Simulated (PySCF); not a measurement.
# How long does M06-2X take for C3H6NSi?

C3H6NSi (SMILES C#CCN[SiH2]) has 11 atoms, and is taken here as neutral and with spin multiplicity 2. A run at the M06-2X/def2-TZVP level (197 basis functions) needed 30 s in PySCF, on 1 thread of an Arm Neoverse V2. Every run below took under a minute.

Neighbour distances include: Si–N 1.74 Å, C–N 1.45 Å, C–C 1.21 to 1.47 Å, Si–H 1.50 Å. Single points, computed with PySCF 2.14.0 (with in-house routines). Settings: unrestricted; density fitting. Each run used 1 thread of an Arm Neoverse V2.
- BHandHLYP (ma-def2-SVP, 124 functions): 5.1 s; energy −461.73769 hartree, dipole 0.99 D
- M06-2X (def2-TZVP, 197 functions): 30 s; energy −462.03699 hartree, dipole 0.91 D

No ratio is drawn from the two times, since the runs differ in settings.

Each time is the wall time of a single run on a host shared with other jobs, which makes it rough. The results hold for the settings shown, and need not be converged.
